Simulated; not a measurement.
# Timings for AlSi48C47H: PBE, HSE06 and more

The system is a supercell of composition AlSi48C47H. A run at the HSE06 level (97 atoms, 1×1×1 shifted k mesh) took 60 s, on 8 threads of an AMD EPYC 9R45 (Zen 5), building on an earlier run. Every run below took under five minutes.

Cell: 97 atoms, edges of 10.718, 10.718 and 10.129 Å, angles of 90°, 90° and 120°, 10.39 Å³ per atom. Single points with forces, computed with an electronic-structure code. Settings: no spin polarisation. Each run used 8 threads of an AMD EPYC 9R45 (Zen 5).

| Method | Basis | k mesh | Gap (eV) | Largest force (eV/Å) | Wall time | Notes |
| --- | --- | --- | --- | --- | --- | --- |
| PBE | PAW (an earlier set), 420 eV | 2×2×2 shifted | 1.59 | 0.064 | 16 s | started from an earlier run; also populations and analysis of states |
| r²SCAN | PAW (an earlier set), 500 eV | 1×1×1 shifted | 2.14 | 0.292 | 7.2 s |  |
| HSE06 | PAW (an earlier set), 420 eV | 1×1×1 shifted | 2.67 | 0.260 | 60 s | started from an earlier run; also populations and analysis of states |

No ratio to PBE is drawn for r²SCAN or HSE06, since the runs differ in settings.

The HSE06 run was launched with `dft run input.yaml --threads 8 --pin off --max-ram 18841MiB --backend cpu --events-out ev --progress --plain --runs-dir out`.

Times are wall-clock times, each measured once on a host shared with other jobs, which makes it rough. The times of the program are those of a development build of December 2026. Gaps lie between the cell's highest filled and lowest empty level on the k mesh. Results belong to these settings; their convergence is not shown here.
